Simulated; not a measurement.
HfTe2 at 3 levels of theory: results, times and hardware

HfTe2 has 3 atoms, and is taken here as neutral and with spin multiplicity 1. A run at the PBE0-D4/def2-TZVP level (140 basis functions) took 1.6 s, on 4 threads of an Arm Neoverse V2, building on an earlier run. Every run below took under ten seconds.

Neighbour distances: Hf–Te 2.57 Å. Single points, run with an electronic-structure code. Settings: def2-TZVP (140 functions); no search from other starts; core potential; started from an earlier run. Hardware for each run: 4 threads of an Arm Neoverse V2.

Method     Energy (hartree)  HOMO–LUMO gap (eV)  Wall time
PBE-D4     −584.12029        0.36                1.1 s
r²SCAN-D4  −584.33003        0.74                2.6 s
PBE0-D4    −584.10965        1.86                1.6 s

No ratio to PBE-D4 is drawn for r²SCAN-D4 or PBE0-D4, because of a start from an earlier run.

The PBE0-D4 run was launched with:
    dft run in.yaml --threads 4 --pin off --events-out ev --progress --plain --max-ram 3916MiB

Times are wall-clock times, each measured once on a shared host, where other jobs can slow it. The times of the program are those of a development build of December 2026. Results belong to these settings; their convergence is not shown here.
